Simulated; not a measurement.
Ge2H2O2: results and run times by method

Ge2H2O2 (SMILES [H][O+]=[Ge-][H].[O+]#[Ge-]) has 6 atoms, and is taken here as neutral and with spin multiplicity 1. A run at the r²SCAN-D4/def2-SVP level (102 basis functions) finished in 2.8 s, on 1 thread of an Intel Xeon 6975P-C (Granite Rapids). Every run below took under ten seconds.

Neighbour distances: Ge–O 1.60 to 1.88 Å, Ge–H 1.76 Å, O–H 0.96 Å. No bond of normal length joins GeO and GeH2O, which come within 2.41 Å. Single points, computed with an electronic-structure code. Each run used 1 thread of an Intel Xeon 6975P-C (Granite Rapids).

Method     Basis                     Energy (hartree)  HOMO–LUMO gap (eV)  Wall time  Notes
r²SCAN-D4  def2-SVP (102 functions)  −4304.92147       2.41                2.8 s      no search from other starts
HF         STO-3G (48 functions)     −4252.23566       –                   0.58 s

No cost ratio is given, since the runs differ in settings.

The r²SCAN-D4/def2-SVP run was launched with:
    dft run input.yaml --threads 1 --pin off --max-ram 2610MiB --events-out events.jsonl --progress --plain --runs-dir runs

Times are wall-clock times, each measured once on a host shared with other jobs, which makes it rough. The times of the program are those of a development build of December 2026. Unless noted, its times include a search for a lower state from other starts. The results hold for the settings shown, and need not be converged.
